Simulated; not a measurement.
# Timings for C3H6O4Si: HF and r²SCAN

C3H6O4Si (SMILES O=C1OCC(O[SiH3])O1) has 14 atoms, and is taken here as neutral and with spin multiplicity 1. A run at the r²SCAN-D4/def2-SVP level (146 basis functions) finished in 1.7 s, on 4 threads of an Arm Neoverse V2. Every run below took under ten seconds.

Neighbour distances include: Si–O 1.65 Å, C–O 1.18 to 1.41 Å, C–C 1.55 Å, Si–H 1.45 to 1.46 Å. Single points, computed with an electronic-structure code. Each run used 4 threads of an Arm Neoverse V2.

| Method | Basis | Energy (hartree) | Wall time | Notes |
| --- | --- | --- | --- | --- |
| r²SCAN-D4 | def2-SVP (146 functions) | −707.70564 | 1.7 s | no search from other starts |
| HF | STO-3G (50 functions) | −696.72370 | 0.18 s |  |

No ratio is drawn from the two times, since the runs differ in settings.

The r²SCAN-D4/def2-SVP run was launched with `dft run input.yaml --threads 4 --pin off --max-ram 7830MiB --events-out events.jsonl --progress --plain --runs-dir runs`.

Times are wall-clock times, each measured once on a host shared with other jobs, which makes it rough. The times of the program are those of a development build of December 2026. Unless noted, its times include a search for a lower state from other starts. Results belong to these settings; their convergence is not shown here.
